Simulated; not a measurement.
# The cost of calculations on C3H9ClO3Si

C3H9ClO3Si has 17 atoms, and is taken here as neutral and with spin multiplicity 1. A run at the CCSD(T)/def2-TZVP level (298 basis functions) took 1.9 min, on 8 threads of an Intel Xeon 6975P-C (Granite Rapids). Every run below took under five minutes.

Neighbour distances: Si–Cl 2.07 Å, Si–O 1.63 Å, C–O 1.40 Å, C–H 1.10 Å. Single points, run with an electronic-structure code. Each one ran with 8 threads of an Intel Xeon 6975P-C (Granite Rapids).

| Method | Basis | Energy (hartree) | Dipole (D) | Wall time | Notes |
| --- | --- | --- | --- | --- | --- |
| LDA | def2-TZVPP | −1090.07213 | 0.06 | 1.4 s | also forces |
| PBE-D4 | def2-TZVPP | −1094.71519 | 0.11 | 1.8 s | also forces |
| B97M-V | def2-TZVPP | −1095.19048 | 0.10 | 5.7 s | also forces |
| r²SCAN-D4 | def2-TZVPP | −1095.21503 | 0.11 | 3.0 s | also forces |
| B3LYP-D4 | def2-TZVPP | −1095.51554 | 0.03 | 4.1 s | also forces |
| PBE0-D4 | def2-TZVPP | −1094.79970 | 0.04 | 4.0 s | also forces |
| ωB97M-V | def2-TZVPP | −1095.28061 | 0.01 | 7.5 s | also forces |
| B2PLYP | def2-TZVPP | −1094.94566 | – | 4.8 s |  |
| MP2 | def2-TZVPP | −1093.75492 | – | 3.9 s |  |
| CCSD(T) | def2-TZVP (298 functions) | −1093.84553 | – | 1.9 min |  |

On like hardware and at like settings, r²SCAN-D4/def2-TZVPP took about 1.7 times as long as PBE-D4/def2-TZVPP, and ωB97M-V/def2-TZVPP about 4.3 times. No ratio to PBE-D4/def2-TZVPP is drawn for B2PLYP/def2-TZVPP, MP2/def2-TZVPP or CCSD(T)/def2-TZVP, since the runs differ in settings.

Neighbour distances at the start: Si–Cl 2.13 Å, Si–O 1.68 Å, C–O 1.42 Å, C–H 1.11 Å. Geometry optimisations, run with an electronic-structure code. Settings: STO-3G (57 functions).

| Method | Energy (hartree) | Dipole (D) | Wall time | Hardware |
| --- | --- | --- | --- | --- |
| PBE | −1081.53452 | 2.06 | 57 s | 1 thread, Intel Xeon 6975P-C (Granite Rapids) |
| r²SCAN | −1082.13586 | 2.14 | 2.7 min | 1 thread, Arm Neoverse V2 |
| PBE0-D4 | −1081.72560 | 2.08 | 91 s | 1 thread, AMD EPYC 7R43 (Zen 3) |

No ratio to PBE is drawn for r²SCAN or PBE0-D4, since the runs differ in hardware.

The CCSD(T)/def2-TZVP run was launched with `dft run input.yaml --threads 8 --pin off --max-ram 24576MiB --backend cpu --events-out ev --progress --plain --runs-dir out`.

Times are wall-clock times, each measured once on a shared host, where other jobs can slow it. The program was a development build of December 2026, and later builds may differ in speed. Unless noted, its times include a search for a lower state from other starts. Results belong to these settings; their convergence is not shown here.
